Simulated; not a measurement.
# What HF and r²SCAN cost for CH4FSi2

CH4FSi2 (SMILES F[SiH+]C[SiH]) has 8 atoms, and is taken here with a charge of +1 and with spin multiplicity 1. A run at the r²SCAN-D4/def2-SVP level (84 basis functions) took 1.8 s, on 2 threads of an Arm Neoverse V1.

Neighbour distances: Si–F 1.58 Å, Si–C 1.83 to 2.10 Å, Si–H 1.44 to 1.49 Å, C–H 1.09 to 1.10 Å. Single points, run with an electronic-structure code. Each one ran with 2 threads of an Arm Neoverse V1.

| Method | Basis | Energy (hartree) | Wall time | Notes |
| --- | --- | --- | --- | --- |
| r²SCAN-D4 | def2-SVP (84 functions) | −718.59834 | 1.8 s | no search from other starts |
| HF | STO-3G (32 functions) | −708.73542 | 0.20 s |  |

No ratio is drawn from the two times, since the runs differ in settings.

The r²SCAN-D4/def2-SVP run was launched with `dft run input.yaml --threads 2 --pin off --max-ram 4350MiB --events-out events.jsonl --progress --plain --runs-dir runs`.

Times are wall-clock times, each measured once on a shared host, where other jobs can slow it. The times of the program are those of a development build of December 2026. Unless noted, its times include a search for a lower state from other starts. The results hold for the settings shown, and need not be converged.
